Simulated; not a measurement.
# What revPBE and ωB97 cost for GaAlSiH5OCl

GaAlSiH5OCl has 10 atoms, and is taken here with a charge of +1 and with spin multiplicity 2. A run at the ωB97/def2-mTZVPP level (161 basis functions) took 6.5 s, on 4 threads of an Intel Xeon 6975P-C (Granite Rapids). Every run below took under ten seconds.

Neighbour distances include: Ga–Al 2.50 Å, Al–Cl 2.11 Å, Si–O 1.63 Å, Al–O 1.68 Å. Single point with forces, run with an electronic-structure code. Settings: def2-mTZVPP (161 functions); restricted open-shell. ωB97 took 6.5 s on 4 threads of an Intel Xeon 6975P-C (Granite Rapids). Result: energy −2995.16804 hartree.

Another geometry was used too. Neighbour distances include: Ga–Al 2.46 Å, Al–Cl 1.93 Å, Si–O 1.58 Å, Al–O 1.71 Å. The geometry need not be a minimum. Single point, computed with an electronic-structure code. Settings: def2-SVP (125 functions); unrestricted. revPBE-D3(BJ)-ATM took 3.3 s on 4 threads of an Intel Xeon 6975P-C (Granite Rapids). Result: energy −2994.00879 hartree.

The ωB97/def2-mTZVPP run was launched with `dft run in.yaml --threads 4 --pin off --events-out ev --progress --plain --max-ram 10444MiB`.

Each time is the wall time of a single run on a host shared with other jobs, which makes it rough. The times of the program are those of a development build of December 2026. Unless noted, its times include a search for a lower state from other starts. Results belong to these settings; their convergence is not shown here.
